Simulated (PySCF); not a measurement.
# The cost of calculations on C4H7NO2

C4H7NO2 (SMILES [H]N=C(C)COC=O) has 14 atoms, and is taken here as neutral and with spin multiplicity 1. An NMR calculation at the PBE0/pcSseg-1 level (154 basis functions) needed 37 s in PySCF, on 1 thread of an Arm Neoverse N1.

Neighbour distances include: C–O 1.20 to 1.42 Å, C–N 1.25 Å, C–C 1.50 to 1.51 Å, N–H 1.02 Å. NMR calculation with field gradients and fields on a grid, run with PySCF 2.14.0 (with in-house routines). Settings: pcSseg-1 (154 functions); density fitting. PBE0 took 37 s on 1 thread of an Arm Neoverse N1. Result: mean C shielding 77.6 ppm, mean H shielding 26.88 ppm, HOMO–LUMO gap 7.55 eV.

Another geometry was used too. Neighbour distances include: C–O 1.20 to 1.43 Å, C–N 1.25 Å, C–C 1.49 to 1.52 Å, N–H 1.02 Å. NMR calculation, run with PySCF 2.14.0 (with in-house routines). Settings: pcSseg-1 (154 functions); density fitting; continuum solvent, water. KT3 took 21 s on 1 thread of an Intel Xeon Platinum 8488C (Sapphire Rapids). Result: mean C shielding 80.6 ppm, mean H shielding 26.81 ppm, HOMO–LUMO gap 5.06 eV.

Times are wall-clock times, each measured once on a host shared with other jobs, which makes it rough. The results hold for the settings shown, and need not be converged.
